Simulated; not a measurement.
# The cost of calculations on CH9NSi

CH9NSi has 12 atoms, and is taken here as neutral and with spin multiplicity 1. A geometry optimisation at the B3LYP-D4/6-31G* level (67 basis functions) took 41 s, on 1 thread of an Intel Xeon Platinum 8375C (Ice Lake). Every run below took under a minute.

Neighbour distances at the start include: Si–N 1.79 Å, C–N 1.46 Å, Si–H 1.48 to 1.50 Å, N–H 1.02 Å. No bond of normal length joins CH7NSi and H2, which come within 2.27 Å. Geometry optimisation, run with an electronic-structure code. Settings: 6-31G* (67 functions). B3LYP-D4 took 41 s on 1 thread of an Intel Xeon Platinum 8375C (Ice Lake). Result: energy −387.75362 hartree, dipole 1.24 D.

Neighbour distances at the start include: Si–N 1.79 Å, C–N 1.45 Å, Si–H 1.50 to 1.52 Å, N–H 1.02 Å. No bond of normal length joins CH7NSi and H2, which come within 2.27 Å. Geometry optimisation, computed with an electronic-structure code. Settings: def2-SVP (91 functions). PBE-D4 took 30 s on 2 threads of an Intel Xeon Platinum 8259CL (Cascade Lake). Result: energy −387.28153 hartree, dipole 1.21 D.

The B3LYP-D4/6-31G* run was launched with `dft run input.yaml --threads 1 --pin off --max-ram 2048MiB --backend cpu --events-out ev --progress --plain --runs-dir out`.

Each time is the wall time of a single run on a shared host, where other jobs can slow it. The times of the program are those of a development build of December 2026. Unless noted, its times include a search for a lower state from other starts. Results belong to these settings; their convergence is not shown here.
